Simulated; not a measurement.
# The cost of calculations on Mo3Si2

The system is a crystal of composition Mo3Si2. A run at the r²SCAN level (5 atoms, 14×14×14 k mesh) took 66 s, on 1 thread of an Intel Xeon Platinum 8259CL (Cascade Lake). Every run below took under five minutes.

Cell: 5 atoms, space group I4/mmm, edges of 7.417 Å, angles of 155°, 155° and 35.6°, 14.52 Å³ per atom. Single points with forces and stress, run with an electronic-structure code. Settings: a 14×14×14 k mesh; no spin polarisation. Each one ran with 1 thread of an Intel Xeon Platinum 8259CL (Cascade Lake).

| Method | Basis | Gap (eV) | Pressure (GPa) | Largest force (eV/Å) | Wall time | Notes |
| --- | --- | --- | --- | --- | --- | --- |
| PBE | PAW, 420 eV | none | 0.0 | 0.002 | 2.6 min | also bands on a path, DOS, Bader charges, populations and fields on a grid |
| r²SCAN | PAW, 500 eV | none | −3.0 | 0.043 | 66 s |  |

No cost ratio is given, since the runs differ in settings.

The r²SCAN run was launched with `dft run input.yaml --threads 1 --pin off --max-ram 2560MiB --backend cpu --events-out ev --progress --plain --runs-dir out`.

Times are wall-clock times, each measured once on a host shared with other jobs, which makes it rough. The program was a development build of December 2026, and later builds may differ in speed. Results belong to these settings; their convergence is not shown here.
